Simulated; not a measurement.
# Timings for TaH3: PBE, B2PLYP and more

TaH3 has 4 atoms, and is taken here with a charge of +1 and with spin multiplicity 4, which need not be its ground state. A run at the B2PLYP/def2-QZVPP level (171 basis functions) needed 11 s, on one NVIDIA H100 GPU and 2 threads of an AMD EPYC 7R13 (Zen 3).

Neighbour distances: Ta–H 1.81 to 2.07 Å. Single points, computed with an electronic-structure code. Settings: unrestricted; core potential.

| Method | Basis | Energy (hartree) | Correlation energy (hartree) | Wall time | Hardware | Notes |
| --- | --- | --- | --- | --- | --- | --- |
| PBE | def2-SVP (47 functions) | −58.34640 | – | 8.0 s | 1 thread, AMD EPYC 9R45 (Zen 5) |  |
| r²SCAN | def2-SVP (47 functions) | −58.36096 | – | 14 s | 1 thread, AMD EPYC 9R45 (Zen 5) |  |
| HF | def2-SVP (47 functions) | −57.74580 | – | 0.81 s | 1 thread, AMD EPYC 9R45 (Zen 5) |  |
| B3LYP | def2-SVP (47 functions) | −58.35947 | – | 6.0 s | 1 thread, AMD EPYC 9R45 (Zen 5) |  |
| PBE0 | def2-SVP (47 functions) | −58.31717 | – | 7.0 s | 1 thread, AMD EPYC 9R45 (Zen 5) |  |
| ωB97M-V | def2-SVP (47 functions) | −58.22739 | – | 30 s | 1 thread, AMD EPYC 9R45 (Zen 5) |  |
| B2PLYP | def2-SVP (47 functions) | −58.13653 | – | 8.0 s | 1 thread, AMD EPYC 9R45 (Zen 5) | 4 frozen orbitals |
| B2PLYP | def2-QZVPP (171 functions) | −58.16511 | – | 11 s | 1 × NVIDIA H100 + 2 threads, AMD EPYC 7R13 (Zen 3) | 4 frozen orbitals |
| MP2 | def2-SVP (47 functions) | −57.82175 | −0.07595 | 1.9 s | 1 thread, AMD EPYC 9R45 (Zen 5) | 4 frozen orbitals |
| RPA@PBE | def2-SVP (47 functions) | −57.93121 | −0.20060 | 10 s | 1 thread, AMD EPYC 9R45 (Zen 5) | 4 frozen orbitals |
| BCCD(T) | def2-mTZVP (45 functions) | −57.79943 | −0.06813 | 13 s | 1 thread, AMD EPYC 9R45 (Zen 5) | 4 frozen orbitals; also forces |

No ratio to PBE/def2-SVP is drawn for the higher levels, because of different hardware or settings or searches for a lower state.

The B2PLYP/def2-QZVPP run was launched with `dft run in.yaml --threads 2 --pin off --events-out ev --progress --plain --max-ram 24576MiB --backend cuda --devices 0, --max-vram 18GiB`.

Times are wall-clock times, each measured once on a shared host, where other jobs can slow it. Other jobs may have used the GPU too. The program was a development build of December 2026, and later builds may differ in speed. Unless noted, its times include a search for a lower state from other starts. Results belong to these settings; their convergence is not shown here.
